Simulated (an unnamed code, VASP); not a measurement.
# Al15: results and run times by method

The system is a slab of composition Al15. A run at the r²SCAN+rVV10 level (15 atoms, 9×9×1 k mesh) finished in 6.2 s in the unnamed code, on one NVIDIA H100 GPU and 2 threads of an AMD EPYC 7R13 (Zen 3).

Cell: 15 atoms, edges of 4.910, 4.910 and 26.106 Å, angles of 90°, 90° and 120°. Single point with forces, run with the unnamed code. Settings: plane waves to 500 eV with PAW (an earlier set); a 9×9×1 k mesh; no spin polarisation. r²SCAN+rVV10 took 6.2 s on one NVIDIA H100 GPU and 2 threads of an AMD EPYC 7R13 (Zen 3). Result: no gap, largest force 0.027 eV/Å.

Another structure of this composition, at the start: 15 atoms, edges of 3.867, 10.231 and 27.067 Å, angles of 90°, 90° and 100.9°. Relaxation of the atoms, run with VASP 6.6.1. Settings: plane waves to 240 eV with PAW (Al); a 9×4×1 k mesh; no spin polarisation; PBE with 4 MPI ranks on an Intel Xeon Platinum 8375C (Ice Lake). Result: no gap.

Each time is the wall time of a single run on a host shared with other jobs, which makes it rough. Other jobs may have used the GPU too. The times of the unnamed code are those of a development build of December 2026. Results belong to these settings; their convergence is not shown here.
